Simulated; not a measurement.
# How long does r²SCAN take for C2H7BGe?

C2H7BGe (SMILES BC[CH2][GeH]) has 11 atoms, and is taken here as neutral and with spin multiplicity 1. A run at the r²SCAN-D4/def2-SVP level (109 basis functions) took 4.5 s, on 2 threads of an AMD EPYC (Zen 3). Every run below took under ten seconds.

Neighbour distances include: Ge–C 2.03 Å, C–C 1.54 Å, B–C 1.57 Å, Ge–H 1.63 Å. Single points, run with an electronic-structure code. Each one ran with 2 threads of an AMD EPYC (Zen 3).

| Method | Basis | Energy (hartree) | Wall time | Notes |
| --- | --- | --- | --- | --- |
| r²SCAN-D4 | def2-SVP (109 functions) | −2181.77931 | 4.5 s | no search from other starts |
| HF | STO-3G (40 functions) | −2154.93138 | 0.95 s |  |

No ratio is drawn from the two times, since the runs differ in settings.

The r²SCAN-D4/def2-SVP run was launched with `dft run input.yaml --threads 2 --pin off --max-ram 4350MiB --events-out events.jsonl --progress --plain --runs-dir runs`.

Each time is the wall time of a single run on a shared host, where other jobs can slow it. The program was a development build of December 2026, and later builds may differ in speed. Unless noted, its times include a search for a lower state from other starts. The results hold for the settings shown, and need not be converged.
